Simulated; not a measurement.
How long does MP2 take for C3HF2?

C3HF2 (SMILES FC#C[CH]F) has 6 atoms, and is taken here as neutral and with spin multiplicity 2. A run at the MP2/def2-TZVPP level (169 basis functions) took 3.3 s, on 1 thread of an Intel Xeon 6975P-C (Granite Rapids). Every run below took under a minute.

Neighbour distances: C–F 1.30 to 1.34 Å, C–C 1.26 to 1.34 Å, C–H 1.08 Å. Single points, run with an electronic-structure code. Settings: unrestricted. Each run used 1 thread of an Intel Xeon 6975P-C (Granite Rapids).

Method   Basis                       Energy (hartree)  Correlation energy (hartree)  Dipole (D)  Wall time  Notes
PBE0     def2-TZVPD (200 functions)  −314.25152        –                             1.25        6.9 s      also forces
MP2      def2-TZVPP (169 functions)  −313.94387        −0.89280                      –           3.3 s      5 frozen orbitals
CCSD(T)  def2-SVP (75 functions)     −313.42792        −0.75842                      –           10 s       5 frozen orbitals

No ratio to PBE0/def2-TZVPD is drawn for MP2/def2-TZVPP or CCSD(T)/def2-SVP, since the runs differ in settings. ⟨S²⟩ of the unrestricted determinant reaches 1.13, against 0.75 for a pure spin state.

Another geometry was used too. Neighbour distances: C–F 1.28 to 1.34 Å, C–C 1.22 to 1.36 Å, C–H 1.08 Å. Single point, run with an electronic-structure code. Settings: def2-SVP (75 functions); unrestricted; no search from other starts. r²SCAN-D4 took 1.3 s on 1 thread of an Intel Xeon 6975P-C (Granite Rapids). Result: energy −314.05236 hartree.

The MP2/def2-TZVPP run was launched with:
    dft run input.yaml --threads 1 --pin off --max-ram 2610MiB --events-out events.jsonl --progress --plain --runs-dir runs

Each time is the wall time of a single run on a shared host, where other jobs can slow it. The program was a development build of December 2026, and later builds may differ in speed. Unless noted, its times include a search for a lower state from other starts. The results hold for the settings shown, and need not be converged.
